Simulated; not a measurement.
# Timings for CH2BCl2: PBE, CCSD(T) and more

CH2BCl2 has 6 atoms, and is taken here with a charge of +1 and with spin multiplicity 1. A run at the CCSD(T)/def2-TZVPP level (174 basis functions) took 44 s, on 2 threads of an Arm Neoverse V1.

Neighbour distances: C–Cl 1.53 Å, B–Cl 1.75 Å, B–H 1.18 to 1.19 Å. No bond of normal length joins BH2Cl and CCl, which come within 2.92 Å. Single points, run with an electronic-structure code. Settings: def2-TZVPP (174 functions). Each one ran with 2 threads of an Arm Neoverse V1.

| Method | Energy (hartree) | Correlation energy (hartree) | HOMO–LUMO gap (eV) | Wall time | Notes |
| --- | --- | --- | --- | --- | --- |
| PBE-D4 | −983.67716 | – | – | 2.6 s |  |
| r²SCAN-D4 | −984.03471 | – | – | 4.9 s |  |
| B3LYP-D4 | −984.18059 | – | – | 2.4 s |  |
| PBE0-D4 | −983.74591 | – | 2.93 | 2.9 s |  |
| ωB97M-V | −984.06376 | – | – | 8.0 s |  |
| CCSD(T) | −983.01142 | −0.68711 | – | 44 s | 12 frozen orbitals |

At the same numerical settings on the same kind of machine, r²SCAN-D4 took about 1.9 times as long as PBE-D4, ωB97M-V about 3.1 times and CCSD(T) about 17 times.

The CCSD(T) run was launched with `dft run in.yaml --threads 2 --pin off --events-out ev --progress --plain --max-ram 4352MiB`.

Times are wall-clock times, each measured once on a shared host, where other jobs can slow it. The times of the program are those of a development build of December 2026. Unless noted, its times include a search for a lower state from other starts. Results belong to these settings; their convergence is not shown here.
